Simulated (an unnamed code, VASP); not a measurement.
# The cost of calculations on Si23HO48

The system is a supercell of composition Si23HO48. A run at the HSE06 level (72 atoms, 1×1×1 k mesh) needed 6.8 min in the unnamed code, on 8 threads of an Intel Xeon at 2.5 GHz (Skylake/Cascade Lake), building on an earlier run.

Cell: 72 atoms, edges of 10.042, 10.042 and 11.019 Å, angles of 90°, 90° and 120°, 13.36 Å³ per atom. Single points with forces, run with the unnamed code. Settings: a 1×1×1 k mesh; spin-polarised; total moment held.

| Method | Basis | Gap (eV) | Largest force (eV/Å) | Net moment (μB) | Wall time | Hardware | Notes |
| --- | --- | --- | --- | --- | --- | --- | --- |
| PBE | PAW (an earlier set), 420 eV | 0.41 | 0.025 | 3.00 | 6.3 s | 8 threads, Arm Neoverse V2 | started from an earlier run |
| r²SCAN | PAW (an earlier set), 500 eV | 1.19 | 1.030 | 3.00 | 63 s | 8 threads, Intel Xeon at 2.5 GHz (Skylake/Cascade Lake) |  |
| HSE06 | PAW (an earlier set), 420 eV | 2.76 | 1.385 | 3.00 | 6.8 min | 8 threads, Intel Xeon at 2.5 GHz (Skylake/Cascade Lake) | started from an earlier run; also populations, field gradients and analysis of states |

No ratio to PBE is drawn for r²SCAN or HSE06, since the runs differ in hardware and settings. From PBE to HSE06 the gap goes from 0.41 to 2.76 eV.

The cell is the same as above. Single points with forces, stress and populations, computed with VASP 6.6.1. Settings: a 1×1×1 k mesh; spin-polarised; total moment held.

| Method | Basis | Pressure (GPa) | Largest force (eV/Å) | Net moment (μB) |
| --- | --- | --- | --- | --- |
| PBE | PAW (H, O, Si), 520 eV | 0.2 | 0.096 | 3.00 |
| r²SCAN | PAW (H, O, Si), 580 eV | −4.9 | 1.099 | 3.00 |

The HSE06 run was launched with `dft run input.yaml --threads 8 --pin off --max-ram 19783MiB --backend cpu --events-out ev --progress --plain --runs-dir out`.

Each time is the wall time of a single run on a host shared with other jobs, which makes it rough. The times of the unnamed code are those of a development build of December 2026. With spin, its times can include a search for a lower state. Gaps lie between the cell's highest filled and lowest empty level on the k mesh. The 1×1×1 mesh is coarse, and a denser one would cost more. Results belong to these settings; their convergence is not shown here.
